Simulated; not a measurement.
# C4H9FO2: results and run times by method

C4H9FO2 (SMILES COCOC(C)F) has 16 atoms, and is taken here as neutral and with spin multiplicity 1. A run at the r²SCAN-D4/def2-SVP level (143 basis functions) took 2.1 s, on 4 threads of an Arm Neoverse V1. Every run below took under ten seconds.

Neighbour distances: C–F 1.39 Å, C–O 1.38 to 1.41 Å, C–C 1.52 Å, C–H 1.09 to 1.10 Å. Single points, run with an electronic-structure code. Each run used 4 threads of an Arm Neoverse V1.
- r²SCAN-D4 (def2-SVP, 143 functions; no search from other starts): 2.1 s; energy −407.59671 hartree
- HF (STO-3G, 44 functions): 0.18 s; energy −400.59271 hartree

No cost ratio is given, since the runs differ in settings.

The r²SCAN-D4/def2-SVP run was launched with `dft run input.yaml --threads 4 --pin off --max-ram 7830MiB --events-out events.jsonl --progress --plain --runs-dir runs`.

Times are wall-clock times, each measured once on a host shared with other jobs, which makes it rough. The times of the program are those of a development build of December 2026. Unless noted, its times include a search for a lower state from other starts. Results belong to these settings; their convergence is not shown here.
